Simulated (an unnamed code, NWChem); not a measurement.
CH3Cl2STa at 14 levels of theory: results, times and hardware

CH3Cl2STa (SMILES [CH3][Ta](=[S])([Cl])[Cl]) has 8 atoms, and is taken here as neutral and with spin multiplicity 1. A run at the CCSD(T)/def2-TZVPP level (255 basis functions) took 5.4 min in the unnamed code, on 4 threads of an Arm Neoverse V1. Every run below took under ten minutes.

Neighbour distances: Ta–Cl 2.28 Å, Ta–S 2.14 Å, Ta–C 2.12 Å, C–H 1.09 to 1.10 Å. Single points, run with the unnamed code. Settings: core potential. Each one ran with 4 threads of an Arm Neoverse V1.

Method     Basis                       Energy (hartree)  Correlation energy (hartree)  HOMO–LUMO gap (eV)  Dipole (D)  Wall time  Notes
LDA        def2-TZVPP (255 functions)  −1410.97272       –                             3.36                –           1.9 s
revPBE-D4  def2-TZVPP (255 functions)  −1415.62663       –                             3.45                –           3.3 s
B97M-V     def2-TZVPP (255 functions)  −1415.46594       –                             3.89                –           16 s
r²SCAN-D4  def2-TZVPP (255 functions)  −1415.72196       –                             3.82                2.28        8.5 s      also forces
HSE06-D4   def2-TZVPP (255 functions)  −1415.27168       –                             4.60                –           6.0 s
LC-ωPBE    def2-TZVPP (255 functions)  −1415.39999       –                             10.14               –           4.3 s
PBE0-D4    def2-TZVPP (255 functions)  −1415.29779       –                             5.38                –           5.5 s
PBE-QIDH   def2-TZVPP (255 functions)  −1414.94558       –                             –                   –           9.0 s      16 frozen orbitals
MP2        def2-QZVPP (438 functions)  −1414.09244       −1.25987                      –                   –           23 s       16 frozen orbitals
RPA@PBE    def2-TZVPP (255 functions)  −1414.49525       −1.77973                      –                   –           8.0 s      16 frozen orbitals
CCSD(T)    def2-TZVPP (255 functions)  −1414.02400       −1.23066                      –                   –           5.4 min    16 frozen orbitals

At the same numerical settings on the same kind of machine, PBE-QIDH/def2-TZVPP took about 4.9 times as long as LDA/def2-TZVPP, RPA@PBE/def2-TZVPP about 4.3 times and CCSD(T)/def2-TZVPP about 180 times. No ratio to LDA/def2-TZVPP is drawn for r²SCAN-D4/def2-TZVPP or MP2/def2-QZVPP, since the runs differ in settings.

Neighbour distances: Ta–Cl 2.28 Å, Ta–S 2.14 Å, Ta–C 2.12 Å, C–H 1.09 to 1.10 Å. Single points with forces, run with NWChem 7.3.0. Settings: def2-SVP (115 functions); core potential. Each one ran with 1 thread of an Intel Xeon Platinum 8375C (Ice Lake).

Method  Energy (hartree)  HOMO–LUMO gap (eV)  Dipole (D)
PBE     −1414.71243       3.47                2.22
HF      −1412.27301       11.53               2.71
PBE0    −1414.77627       5.42                2.33

The CCSD(T)/def2-TZVPP run was launched with:
    dft run in.yaml --threads 4 --pin off --events-out ev --progress --plain --max-ram 10444MiB

Times are wall-clock times, each measured once on a shared host, where other jobs can slow it. The unnamed code was a development build of December 2026, and later builds may differ in speed. Unless noted, its times include a search for a lower state from other starts. Results belong to these settings; their convergence is not shown here.
